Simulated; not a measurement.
The cost of calculations on Zr31BHO64

The system is a supercell of composition Zr31BHO64 with a charge of −1 per cell. A run at the HSE06 level (97 atoms, 1×1×1 shifted k mesh) took 63 s, on one NVIDIA GB200 GPU and 8 threads of an Arm Neoverse V2. Every run below took under five minutes.

Cell: 97 atoms, edges of 10.256, 10.423 and 10.590 Å, angles of 90°, 99.6° and 90°, 11.51 Å³ per atom. Single points with forces, populations and analysis of states, computed with an electronic-structure code. Settings: a 1×1×1 shifted k mesh; spin-polarised; symmetry off. Each one ran with one NVIDIA GB200 GPU and 8 threads of an Arm Neoverse V2.

Method  Basis        Gap (eV)  Largest force (eV/Å)  Net moment (μB)  Wall time
r²SCAN  PAW, 500 eV  0.32      0.710                 1.00             7.8 s
HSE06   PAW, 420 eV  0.77      0.835                 1.00             63 s

No cost ratio is given, since the runs differ in settings. The forces show that the atoms are well away from equilibrium.

The HSE06 run was launched with:
    dft run in.yaml --threads 8 --pin off --max-ram 118750MiB --runs-dir r --events-out ev --progress --plain --backend cuda --devices 0, --max-vram 170GiB

Times are wall-clock times, each measured once on a host shared with other jobs, which makes it rough. Other jobs may have used the GPU too. The program was a development build of December 2026, and later builds may differ in speed. With spin, its times can include a search for a lower state. Gaps lie between the cell's highest filled and lowest empty level on the k mesh. The results hold for the settings shown, and need not be converged.
